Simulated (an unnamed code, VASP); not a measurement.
# TiSb: results and run times by method

The system is a crystal of composition TiSb. A run at the HSE06 level (2 atoms, 6×6×6 k mesh) needed 32 s in the unnamed code, on 2 threads of an Arm Neoverse V2.

Cell: 2 atoms, space group F-43m, edges of 4.427 Å, angles of 60°, 30.67 Å³ per atom. Single points with forces and stress, run with the unnamed code. Settings: no spin polarisation. Each one ran with 2 threads of an Arm Neoverse V2.
- PBE (plane waves to 420 eV with PAW; 10×10×10 mesh): 2.3 s; no gap, pressure 0.0 GPa
- r²SCAN (plane waves to 500 eV with PAW; 10×10×10 mesh; also populations and fields on a grid): 8.3 s; no gap, pressure −0.6 GPa
- HSE06 (plane waves to 420 eV with PAW; 6×6×6 mesh; also populations and fields on a grid): 32 s; no gap, pressure −1.4 GPa

No ratio to PBE is drawn for r²SCAN or HSE06, since the runs differ in settings.

The cell is the same as above. Single points, run with VASP 6.6.1. Settings: no spin polarisation.
- PBE (plane waves to 500 eV with PAW (Sb, Ti_sv); 10×10×10 mesh): no gap, pressure 0.1 GPa
- r²SCAN (plane waves to 550 eV with PAW (Sb, Ti_sv); 10×10×10 mesh): no gap, pressure −0.4 GPa
- HSE06 (plane waves to 400 eV with PAW (Sb, Ti_sv); 6×6×6 mesh; also fields on a grid): no gap, pressure −2.1 GPa

The HSE06 (unnamed code) run was launched with `dft run input.yaml --threads 2 --pin off --max-ram 2662MiB --backend cpu --events-out ev --progress --plain --runs-dir out`.

Each time is the wall time of a single run on a host shared with other jobs, which makes it rough. The unnamed code was a development build of December 2026, and later builds may differ in speed. Results belong to these settings; their convergence is not shown here.
